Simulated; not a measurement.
# CH4ClGaSi at 2 levels of theory: results, times and hardware

CH4ClGaSi has 8 atoms, and is taken here as neutral and with spin multiplicity 1. A run at the r²SCAN-D4/def2-SVP level (102 basis functions) finished in 1.9 s, on 2 threads of an Arm Neoverse V2. Every run below took under ten seconds.

Neighbour distances include: Ga–Cl 2.40 Å, Ga–Si 2.41 Å, Ga–C 2.11 Å, Si–Cl 2.44 Å. Single points, run with an electronic-structure code. Each one ran with 2 threads of an Arm Neoverse V2.

| Method | Basis | Energy (hartree) | Wall time | Notes |
| --- | --- | --- | --- | --- |
| r²SCAN-D4 | def2-SVP (102 functions) | −2714.46889 | 1.9 s | no search from other starts |
| HF | STO-3G (45 functions) | −2680.79312 | 0.40 s |  |

No cost ratio is given, since the runs differ in settings.

The r²SCAN-D4/def2-SVP run was launched with `dft run input.yaml --threads 2 --pin off --max-ram 4350MiB --events-out events.jsonl --progress --plain --runs-dir runs`.

Each time is the wall time of a single run on a host shared with other jobs, which makes it rough. The times of the program are those of a development build of December 2026. Unless noted, its times include a search for a lower state from other starts. Results belong to these settings; their convergence is not shown here.
